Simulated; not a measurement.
# How long does CCSD(T) take for SiN2H2F?

SiN2H2F (SMILES [NH-][NH+]=[Si]F) has 6 atoms, and is taken here as neutral and with spin multiplicity 2. A run at the CCSD(T)/def2-SVP level (70 basis functions) took 11 s, on 1 thread of an Intel Xeon Platinum 8259CL (Cascade Lake). Every run below took under a minute.

Neighbour distances: Si–F 1.64 Å, Si–N 1.77 Å, N–N 1.33 Å, N–H 1.02 to 1.03 Å. Single points, run with an electronic-structure code. Settings: unrestricted. Hardware for each run: 1 thread of an Intel Xeon Platinum 8259CL (Cascade Lake).
- PBE0 (def2-TZVPD, 175 functions; also forces): 12 s; energy −499.78986 hartree, dipole 0.55 D
- MP2 (def2-TZVPP, 163 functions; 8 frozen orbitals): 9.3 s; energy −499.26765 hartree, correlation energy −0.73358 hartree
- CCSD(T) (def2-SVP, 70 functions; 8 frozen orbitals): 11 s; energy −498.78482 hartree, correlation energy −0.62014 hartree

No ratio to PBE0/def2-TZVPD is drawn for MP2/def2-TZVPP or CCSD(T)/def2-SVP, since the runs differ in settings.

Another geometry was used too. Neighbour distances: Si–F 1.64 Å, Si–N 1.75 Å, N–N 1.32 Å, N–H 1.02 Å. Single point, computed with an electronic-structure code. Settings: def2-SVP (70 functions); unrestricted; no search from other starts. r²SCAN-D4 took 3.3 s on 1 thread of an Intel Xeon Platinum 8259CL (Cascade Lake). Result: energy −499.63784 hartree.

The CCSD(T)/def2-SVP run was launched with `dft run input.yaml --threads 1 --pin off --max-ram 2610MiB --events-out events.jsonl --progress --plain --runs-dir runs`.

Times are wall-clock times, each measured once on a host shared with other jobs, which makes it rough. The times of the program are those of a development build of December 2026. Unless noted, its times include a search for a lower state from other starts. The results hold for the settings shown, and need not be converged.
